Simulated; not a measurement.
# What PBE and PBE0 cost for CH3NOSi

CH3NOSi has 7 atoms, and is taken here as neutral and with spin multiplicity 3, which need not be its ground state. A run at the PBE0-D4/def2-TZVP level (148 basis functions) needed 8.5 s, on 4 threads of an Arm Neoverse V1.

Neighbour distances: Si–N 1.70 Å, C–O 1.17 Å, C–N 1.19 Å, Si–H 1.48 Å. Single points, computed with an electronic-structure code. Settings: def2-TZVP (148 functions); unrestricted; no search from other starts. Hardware for each run: 4 threads of an Arm Neoverse V1.
- PBE-D4 (started from an earlier run): 4.6 s; energy −458.92070 hartree
- r²SCAN-D4 (started from an earlier run): 14 s; energy −459.13942 hartree
- PBE0-D4: 8.5 s; energy −458.93818 hartree

No ratio to PBE-D4 is drawn for r²SCAN-D4 or PBE0-D4, because of different settings or a start from an earlier run.

The PBE0-D4 run was launched with `dft run in.yaml --threads 4 --pin off --events-out ev --progress --plain --max-ram 3916MiB`.

Times are wall-clock times, each measured once on a host shared with other jobs, which makes it rough. The times of the program are those of a development build of December 2026. The results hold for the settings shown, and need not be converged.
